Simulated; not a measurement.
# The cost of calculations on AlSiPH2

AlSiPH2 has 5 atoms, and is taken here as neutral and with spin multiplicity 1. A run at the CCSD(T)/def2-TZVPP level (154 basis functions) finished in 37 s, on 1 thread of an AMD EPYC (Zen 3). Every run below took under a minute.

Neighbour distances include: Si–P 2.19 Å, Al–P 2.20 Å, Al–Si 2.55 Å, Si–H 1.74 Å. Single points, run with an electronic-structure code. Each one ran with 1 thread of an AMD EPYC (Zen 3).

| Method | Basis | Energy (hartree) | Correlation energy (hartree) | HOMO–LUMO gap (eV) | Dipole (D) | Wall time | Notes |
| --- | --- | --- | --- | --- | --- | --- | --- |
| PBE0 | def2-TZVPD (147 functions) | −874.11307 | – | 4.27 | 1.93 | 11 s | also forces |
| CCSD(T) | def2-TZVPP (154 functions) | −873.13147 | −0.38781 | – | – | 37 s | 15 frozen orbitals |

No ratio is drawn from the two times, since the runs differ in settings.

The CCSD(T)/def2-TZVPP run was launched with `dft run input.yaml --threads 1 --pin off --max-ram 2610MiB --events-out events.jsonl --progress --plain --runs-dir runs`.

Each time is the wall time of a single run on a host shared with other jobs, which makes it rough. The times of the program are those of a development build of December 2026. Unless noted, its times include a search for a lower state from other starts. Results belong to these settings; their convergence is not shown here.
